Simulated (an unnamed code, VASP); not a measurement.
The cost of calculations on Bi

The system is a periodic cell of composition Bi. A run at the HSE06 level (1 atom, 1×1×1 k mesh) finished in 20 s in the unnamed code, on 4 threads of an Arm Neoverse V1.

Cell: 1 atom, edges of 14.000, 14.400 and 14.800 Å, angles of 90°. Single points, run with the unnamed code. Settings: a 1×1×1 k mesh; spin-polarised; symmetry off. Hardware for each run: 4 threads of an Arm Neoverse V1.

Method  Basis                      Gap (eV)  Net moment (μB)  Wall time  Notes
PBE     PAW (another set), 420 eV  1.82      3.00             13 s
RPBE    PAW (another set), 420 eV  1.86      3.00             12 s
r²SCAN  PAW (another set), 500 eV  2.97      3.00             9.0 min
HSE06   PAW (another set), 420 eV  3.00      3.00             20 s
PBE0    PAW (another set), 420 eV  3.74      3.00             22 s       also fields on a grid

No ratio to PBE is drawn for r²SCAN, HSE06 or PBE0, because of different settings or searches for a lower state. From PBE to HSE06 the gap goes from 1.82 to 3.00 eV.

The cell is the same as above. Single points with populations, computed with VASP 6.6.1. Settings: a 1×1×1 k mesh; spin-polarised; symmetry off.

Method  Basis               Gap (eV)  Net moment (μB)  Hardware                                                Notes
PBE     PAW (Bi_d), 520 eV  1.82      3.00             1 MPI rank, Intel Xeon Platinum 8259CL (Cascade Lake)
r²SCAN  PAW (Bi_d), 440 eV  2.90      3.00             1 MPI rank, Intel Xeon Platinum 8559C (Emerald Rapids)  also fields on a grid
HSE06   PAW (Bi_d), 520 eV  3.00      3.00             1 MPI rank, Intel Xeon Platinum 8259CL (Cascade Lake)

The gap is 1.18 eV wider with HSE06 than with PBE.

The HSE06 (unnamed code) run was launched with:
    dft run input.yaml --threads 4 --pin off --max-ram 10240MiB --backend cpu --events-out ev --progress --plain --runs-dir out

Each time is the wall time of a single run on a shared host, where other jobs can slow it. The unnamed code was a development build of December 2026, and later builds may differ in speed. With spin, its times can include a search for a lower state. Gaps lie between the cell's highest filled and lowest empty level on the k mesh. Results belong to these settings; their convergence is not shown here.
